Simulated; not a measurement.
What r²SCAN and PBE0 cost for SnSi2NH6F

SnSi2NH6F (SMILES F[SiH2][N]([SiH3])[SnH]) has 11 atoms, and is taken here as neutral and with spin multiplicity 3, which need not be its ground state. A run at the PBE0/def2-SVPD level (171 basis functions) needed 16 s, on 2 threads of an Arm Neoverse V1. Every run below took under a minute.

Neighbour distances include: Sn–N 2.08 Å, Si–F 1.63 Å, Si–N 1.74 to 1.75 Å, Sn–H 1.80 Å. Single point, computed with an electronic-structure code. Settings: def2-SVPD (171 functions); unrestricted; core potential. PBE0 took 16 s on 2 threads of an Arm Neoverse V1. Result: energy −950.80114 hartree.

Another geometry was used too. Neighbour distances include: Sn–N 2.09 Å, Si–F 1.61 Å, Si–N 1.73 to 1.75 Å, Sn–H 1.85 Å. Single point, run with an electronic-structure code. Settings: def2-SVP (120 functions); unrestricted; no search from other starts; core potential. r²SCAN-D4 took 6.9 s on 2 threads of an Arm Neoverse V1. Result: energy −951.14696 hartree.

The PBE0/def2-SVPD run was launched with:
    dft run input.yaml --threads 2 --pin off --max-ram 5220MiB --events-out events.jsonl --progress --plain --runs-dir runs

Times are wall-clock times, each measured once on a host shared with other jobs, which makes it rough. The times of the program are those of a development build of December 2026. Unless noted, its times include a search for a lower state from other starts. Results belong to these settings; their convergence is not shown here.
